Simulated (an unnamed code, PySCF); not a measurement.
C7H8S: results and run times by method

C7H8S (SMILES Cc1cccc(S)c1) has 16 atoms, and is taken here as neutral and with spin multiplicity 1. A run at the CCSD(T)/def2-SVP level (156 basis functions) took 2.8 min in the unnamed code, on 2 threads of an Intel Xeon at 2.5 GHz (Skylake/Cascade Lake).

Neighbour distances: C–S 1.77 Å, C–C 1.38 to 1.50 Å, S–H 1.33 Å, C–H 1.08 to 1.09 Å. NMR calculations, computed with PySCF 2.14.0 (with in-house routines). Settings: pcSseg-1 (183 functions); density fitting. Each run used 1 thread of an Intel Xeon 6975P-C (Granite Rapids).

Method  Mean C shielding (ppm)  Mean H shielding (ppm)  HOMO–LUMO gap (eV)
BP86    65.0                    26.88                   4.18
PBE0    67.8                    26.78                   6.06

Another geometry was used too. Neighbour distances: C–S 1.78 Å, C–C 1.39 to 1.51 Å, S–H 1.35 Å, C–H 1.09 to 1.10 Å. Single points, computed with the unnamed code. Hardware for each run: 2 threads of an Intel Xeon at 2.5 GHz (Skylake/Cascade Lake).

Method   Basis                       Energy (hartree)  Correlation energy (hartree)  Wall time  Notes
MP2      def2-TZVPP (371 functions)  −668.67391        −1.30058                      77 s       12 frozen orbitals
CCSD(T)  def2-SVP (156 functions)    −668.11055        −1.16649                      2.8 min    12 frozen orbitals

No ratio is drawn from the two times, since the runs differ in settings.

Neighbour distances: C–S 1.77 Å, C–C 1.38 to 1.50 Å, S–H 1.33 Å, C–H 1.08 to 1.09 Å. Single point, computed with the unnamed code. Settings: def2-SVP (156 functions); no search from other starts. r²SCAN-D4 took 9.0 s on 2 threads of an Intel Xeon at 2.5 GHz (Skylake/Cascade Lake). Result: energy −669.24727 hartree, HOMO–LUMO gap 4.49 eV.

The CCSD(T)/def2-SVP run was launched with:
    dft run input.yaml --threads 2 --pin off --max-ram 5220MiB --events-out events.jsonl --progress --plain --runs-dir runs

Times are wall-clock times, each measured once on a host shared with other jobs, which makes it rough. The unnamed code was a development build of December 2026, and later builds may differ in speed. Unless noted, its times include a search for a lower state from other starts. Results belong to these settings; their convergence is not shown here.
